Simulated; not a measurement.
# Ge4Si2: results and run times by method

Ge4Si2 has 6 atoms, and is taken here with a charge of +1 and with spin multiplicity 2. A run at the RPA@PBE/def2-TZVP level (266 basis functions) needed 17 s, on 4 threads of an Arm Neoverse V1, building on an earlier run.

Neighbour distances: Ge–Ge 2.48 to 2.49 Å, Ge–Si 2.38 to 2.52 Å, Si–Si 2.40 Å. Single points, run with an electronic-structure code. Settings: def2-TZVP (266 functions); unrestricted; no search from other starts; started from an earlier run. Each run used 4 threads of an Arm Neoverse V1.

| Method | Energy (hartree) | Correlation energy (hartree) | Wall time | Notes |
| --- | --- | --- | --- | --- |
| PBE-D4 | −8885.29424 | – | 11 s | also forces |
| revPBE-D4 | −8886.09283 | – | 9.5 s |  |
| r²SCAN-D4 | −8886.70674 | – | 29 s |  |
| HF | −8879.07071 | – | 36 s |  |
| PBE0-D4 | −8885.52063 | – | 25 s |  |
| MP2 | −8880.21306 | −1.14235 | 41 s | 46 frozen orbitals |
| RPA@PBE | −8880.67915 | −1.73276 | 17 s | 46 frozen orbitals |

No ratio to PBE-D4 is drawn for the higher levels, since the runs differ in settings. ⟨S²⟩ of the unrestricted determinant reaches 1.07, against 0.75 for a pure spin state.

The RPA@PBE run was launched with `dft run in.yaml --threads 4 --pin off --events-out ev --progress --plain --max-ram 4787MiB`.

Times are wall-clock times, each measured once on a shared host, where other jobs can slow it. The program was a development build of December 2026, and later builds may differ in speed. Results belong to these settings; their convergence is not shown here.
